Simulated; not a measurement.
How long does r²SCAN take for PtAl?

The system is a crystal of composition PtAl. A run at the r²SCAN level (4 atoms, 10×10×10 k mesh) took 28 s, on 1 thread of an Intel Xeon Platinum 8375C (Ice Lake). Every run below took under five minutes.

Cell: 4 atoms, space group P4/nmm, edges of 4.042, 4.042 and 3.711 Å, angles of 90°, 15.16 Å³ per atom. Single points with forces and stress, run with an electronic-structure code. Settings: a 10×10×10 k mesh; no spin polarisation. Each run used 1 thread of an Intel Xeon Platinum 8375C (Ice Lake).

Method  Basis        Gap (eV)  Pressure (GPa)  Largest force (eV/Å)  Wall time  Notes
PBE     PAW, 420 eV  none      0.0             0.002                 79 s       also bands on a path, DOS, Bader charges, populations and fields on a grid
r²SCAN  PAW, 500 eV  none      −4.2            0.123                 28 s

No ratio is drawn from the two times, since the runs differ in settings.

The r²SCAN run was launched with:
    dft run input.yaml --threads 1 --pin off --max-ram 2560MiB --backend cpu --events-out ev --progress --plain --runs-dir out

Times are wall-clock times, each measured once on a host shared with other jobs, which makes it rough. The times of the program are those of a development build of December 2026. The results hold for the settings shown, and need not be converged.
